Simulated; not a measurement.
# How long does r²SCAN take for Si3H4ClF?

Si3H4ClF (SMILES F[SiH2][SiH]([SiH])Cl) has 9 atoms, and is taken here as neutral and with spin multiplicity 1. A run at the r²SCAN-D4/def2-SVP level (106 basis functions) needed 2.1 s, on 1 thread of an Intel Xeon 6975P-C (Granite Rapids).

Neighbour distances: Si–Cl 2.12 Å, Si–Si 2.30 to 2.33 Å, Si–F 1.63 Å, Si–H 1.46 to 1.50 Å. Single points, run with an electronic-structure code. Each one ran with 1 thread of an Intel Xeon 6975P-C (Granite Rapids).
- r²SCAN-D4 (def2-SVP, 106 functions; no search from other starts): 2.1 s; energy −1430.29347 hartree, HOMO–LUMO gap 1.70 eV
- HF (STO-3G, 45 functions): 0.22 s; energy −1411.76789 hartree

No cost ratio is given, since the runs differ in settings.

The r²SCAN-D4/def2-SVP run was launched with `dft run input.yaml --threads 1 --pin off --max-ram 2610MiB --events-out events.jsonl --progress --plain --runs-dir runs`.

Times are wall-clock times, each measured once on a host shared with other jobs, which makes it rough. The times of the program are those of a development build of December 2026. Unless noted, its times include a search for a lower state from other starts. The results hold for the settings shown, and need not be converged.
